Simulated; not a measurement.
# C2H5F3GeSi: results and run times by method

C2H5F3GeSi (SMILES F[C](=C[SiH3])[GeH]([F])[F]) has 12 atoms, and is taken here as neutral and with spin multiplicity 1. A run at the CCSD(T)/def2-SVP level (145 basis functions) took 29 s, on 4 threads of an Arm Neoverse V2. Every run below took under a minute.

Neighbour distances include: Ge–F 1.73 to 1.74 Å, Ge–C 1.94 Å, Si–C 1.89 Å, C–F 1.35 Å. Single points, computed with an electronic-structure code. Each run used 4 threads of an Arm Neoverse V2.

| Method | Basis | Energy (hartree) | Correlation energy (hartree) | HOMO–LUMO gap (eV) | Dipole (D) | Wall time | Notes |
| --- | --- | --- | --- | --- | --- | --- | --- |
| PBE0 | def2-SVPD (211 functions) | −2743.90488 | – | 6.68 | 1.98 | 5.4 s | also forces |
| MP2 | def2-TZVPP (315 functions) | −2742.92277 | −1.43675 | – | – | 7.8 s | 19 frozen orbitals |
| CCSD(T) | def2-SVP (145 functions) | −2741.85377 | −1.20833 | – | – | 29 s | 19 frozen orbitals |

No ratio to PBE0/def2-SVPD is drawn for MP2/def2-TZVPP or CCSD(T)/def2-SVP, since the runs differ in settings.

Another geometry was used too. Neighbour distances include: Ge–F 1.73 to 1.74 Å, Ge–C 1.98 Å, Si–C 1.88 Å, C–F 1.35 Å. Single point, computed with an electronic-structure code. Settings: def2-SVP (145 functions); no search from other starts. r²SCAN-D4 took 1.9 s on 4 threads of an Arm Neoverse V2. Result: energy −2744.43006 hartree.

The CCSD(T)/def2-SVP run was launched with `dft run input.yaml --threads 4 --pin off --max-ram 7830MiB --events-out events.jsonl --progress --plain --runs-dir runs`.

Each time is the wall time of a single run on a host shared with other jobs, which makes it rough. The times of the program are those of a development build of December 2026. Unless noted, its times include a search for a lower state from other starts. The results hold for the settings shown, and need not be converged.
